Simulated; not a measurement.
# How long does CCSD(T) take for CH4NSi?

CH4NSi has 7 atoms, and is taken here with a charge of +1 and with spin multiplicity 1. A run at the CCSD(T)/def2-TZVPP level (160 basis functions) finished in 15 s, on 2 threads of an Arm Neoverse V2. Every run below took under a minute.

Neighbour distances include: Si–C 1.90 Å, C–N 1.29 Å, Si–H 1.52 Å, N–H 1.01 Å. Single points, computed with an electronic-structure code. Settings: def2-TZVPP (160 functions). Each one ran with 2 threads of an Arm Neoverse V2.
- PBE-D4: 1.2 s; energy −384.19963 hartree
- r²SCAN-D4: 2.5 s; energy −384.37570 hartree
- B3LYP-D4: 1.8 s; energy −384.49487 hartree
- PBE0-D4: 1.6 s; energy −384.22860 hartree, HOMO–LUMO gap 4.34 eV
- ωB97M-V: 5.5 s; energy −384.40231 hartree
- CCSD(T) (7 frozen orbitals): 15 s; energy −383.82015 hartree, correlation energy −0.50522 hartree

On like hardware and at like settings, r²SCAN-D4 took about 2.0 times as long as PBE-D4, ωB97M-V about 4.4 times and CCSD(T) about 12 times.

The CCSD(T) run was launched with `dft run in.yaml --threads 2 --pin off --events-out ev --progress --plain --max-ram 4352MiB`.

Each time is the wall time of a single run on a host shared with other jobs, which makes it rough. The program was a development build of December 2026, and later builds may differ in speed. Unless noted, its times include a search for a lower state from other starts. Results belong to these settings; their convergence is not shown here.
